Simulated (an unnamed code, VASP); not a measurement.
# How long does r²SCAN take for Li2SrSiO4?

The system is a periodic cell of composition Li2SrSiO4. A relaxation of cell and atoms at the r²SCAN level (24 atoms, 6×6×2 k mesh) finished in 96 s in the unnamed code, on 8 threads of an Arm Neoverse V1.

Starting cell: 24 atoms, space group P3_121, edges of 5.081, 5.081 and 12.581 Å, angles of 90°, 90° and 120°, 11.72 Å³ per atom. Relaxations of cell and atoms, computed with the unnamed code. Settings: a 6×6×2 k mesh; no spin polarisation.
- LDA (plane waves to 420 eV with PAW): 51 s on 8 threads of an Arm Neoverse V1; relaxed volume 10.75 Å³/atom, gap 4.82 eV
- PBEsol (plane waves to 420 eV with PAW): 38 s on 8 threads of an Intel Xeon Platinum 8488C (Sapphire Rapids); relaxed volume 11.21 Å³/atom, gap 4.72 eV
- r²SCAN (plane waves to 500 eV with PAW): 96 s on 8 threads of an Arm Neoverse V1; relaxed volume 11.28 Å³/atom, gap 5.38 eV

No ratio to LDA is drawn for r²SCAN, since the runs differ in settings.

The cell is the same as at the start above. Single points with forces and stress, computed with VASP 6.6.1. Settings: a 6×6×2 k mesh; no spin polarisation.
- LDA (plane waves to 750 eV with PAW (Li_sv, O, Si, Sr_sv)): gap 4.45 eV, pressure −7.9 GPa, largest force 0.261 eV/Å
- r²SCAN (plane waves to 720 eV with PAW (Li_sv, O, Si, Sr_sv); also field gradients): gap 5.22 eV, pressure −4.4 GPa, largest force 0.403 eV/Å

The r²SCAN (unnamed code) run was launched with `dft run input.yaml --threads 8 --pin off --max-ram 22528MiB --backend cpu --events-out ev --progress --plain --runs-dir out`.

Each time is the wall time of a single run on a shared host, where other jobs can slow it. The unnamed code was a development build of December 2026, and later builds may differ in speed. Gaps are read on the k mesh, which can miss the band edges. The results hold for the settings shown, and need not be converged.
